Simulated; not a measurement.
# How long does PBE0 take for In3Sb3?

In3Sb3 has 6 atoms, and is taken here as neutral and with spin multiplicity 1. A run at the PBE0-D4/def2-TZVP level (300 basis functions) needed 14 s, on 4 threads of an Arm Neoverse V2. Every run below took under a minute.

Neighbour distances: Sb–Sb 2.80 to 2.98 Å, In–Sb 3.00 to 3.31 Å, In–In 3.48 Å. Single points, run with an electronic-structure code. Settings: def2-TZVP (300 functions); no search from other starts; core potential. Hardware for each run: 4 threads of an Arm Neoverse V2.

| Method | Energy (hartree) | HOMO–LUMO gap (eV) | Wall time | Notes |
| --- | --- | --- | --- | --- |
| LDA | −1289.41827 | 1.12 | 3.1 s | started from an earlier run |
| PBE-D4 | −1291.44997 | 1.16 | 6.0 s | started from an earlier run |
| PBE0-D4 | −1291.45427 | 2.32 | 14 s |  |

No ratio to PBE-D4 is drawn for PBE0-D4, since the runs differ in settings.

The PBE0-D4 run was launched with `dft run in.yaml --threads 4 --pin off --events-out ev --progress --plain --max-ram 6963MiB`.

Each time is the wall time of a single run on a host shared with other jobs, which makes it rough. The times of the program are those of a development build of December 2026. The results hold for the settings shown, and need not be converged.
